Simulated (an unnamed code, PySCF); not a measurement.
# C4H7NO3S: results and run times by method

C4H7NO3S (SMILES C=C(C(N)=O)S(C)(=O)=O) has 16 atoms, and is taken here as neutral and with spin multiplicity 1.

Neighbour distances include: S–O 1.43 to 1.45 Å, C–S 1.81 Å, C–O 1.21 Å, C–N 1.35 Å. Single points, run with the unnamed code. Hardware for each run: 4 threads of an Arm Neoverse V1.
- r²SCAN-D4 (def2-SVP, 165 functions; no search from other starts): 2.9 s; energy −834.48332 hartree
- HF (STO-3G, 56 functions): 0.30 s; energy −821.68595 hartree

No cost ratio is given, since the runs differ in settings.

Neighbour distances include: S–O 1.43 to 1.45 Å, C–S 1.81 Å, C–O 1.21 Å, C–N 1.35 Å. NMR calculation, computed with PySCF 2.14.0 (with in-house routines). Settings: pcSseg-1 (195 functions); density fitting; PBE0. Result: mean C shielding 60.3 ppm, mean H shielding 26.55 ppm, HOMO–LUMO gap 5.92 eV.

The r²SCAN-D4/def2-SVP run was launched with `dft run input.yaml --threads 4 --pin off --max-ram 7830MiB --events-out events.jsonl --progress --plain --runs-dir runs`.

Times are wall-clock times, each measured once on a shared host, where other jobs can slow it. The times of the unnamed code are those of a development build of December 2026. Unless noted, its times include a search for a lower state from other starts. Results belong to these settings; their convergence is not shown here.
